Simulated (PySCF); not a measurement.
# C7H7ClO: results and run times by method

C7H7ClO (SMILES O=CC#CC1CC(Cl)C1) has 16 atoms, and is taken here as neutral and with spin multiplicity 1. An NMR calculation at the PBE0/pcSseg-1 level (195 basis functions) finished in 39 s in PySCF, on 1 thread of an Intel Xeon Platinum 8488C (Sapphire Rapids).

Neighbour distances: C–Cl 1.78 Å, C–O 1.20 Å, C–C 1.21 to 1.55 Å, C–H 1.09 to 1.11 Å. NMR calculations with field gradients, computed with PySCF 2.14.0 (with in-house routines). Settings: density fitting.
- PBE0 (pcSseg-1, 195 functions): 39 s on 1 thread of an Intel Xeon Platinum 8488C (Sapphire Rapids); mean C shielding 109.8 ppm, mean H shielding 27.65 ppm, HOMO–LUMO gap 6.02 eV
- mPW1PW91 (def2-SVPD, 246 functions): 46 s on 1 thread of an Arm Neoverse V1; mean C shielding 122.8 ppm, mean H shielding 27.80 ppm, HOMO–LUMO gap 6.01 eV

No ratio is drawn from the two times, since the runs differ in hardware and settings.

Each time is the wall time of a single run on a shared host, where other jobs can slow it. Results belong to these settings; their convergence is not shown here.
